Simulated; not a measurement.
# Timings for C3H11BSi: CAM-B3LYP and B2GP-PLYP

C3H11BSi (SMILES BC(C)(C)[SiH3]) has 16 atoms, and is taken here as neutral and with spin multiplicity 3, which need not be its ground state. A run at the B2GP-PLYP/ANO-RCC-VTZP level (308 basis functions) took 26 s, on 4 threads of an Arm Neoverse V1.

Neighbour distances include: Si–C 1.93 Å, C–C 1.53 Å, B–C 1.53 Å, Si–H 1.49 Å. Single points, computed with an electronic-structure code. Settings: unrestricted; density fitting. Each run used 4 threads of an Arm Neoverse V1.
- CAM-B3LYP-D3(BJ) (6-31G, 71 functions): 1.8 s; energy −434.89206 hartree
- B2GP-PLYP (ANO-RCC-VTZP, 308 functions; 9 frozen orbitals; also forces): 26 s; energy −435.46678 hartree

No ratio is drawn from the two times, since the runs differ in settings.

The B2GP-PLYP/ANO-RCC-VTZP run was launched with `dft run in.yaml --threads 4 --pin off --events-out ev --progress --plain --max-ram 10444MiB`.

Times are wall-clock times, each measured once on a host shared with other jobs, which makes it rough. The times of the program are those of a development build of December 2026. Unless noted, its times include a search for a lower state from other starts. The results hold for the settings shown, and need not be converged.
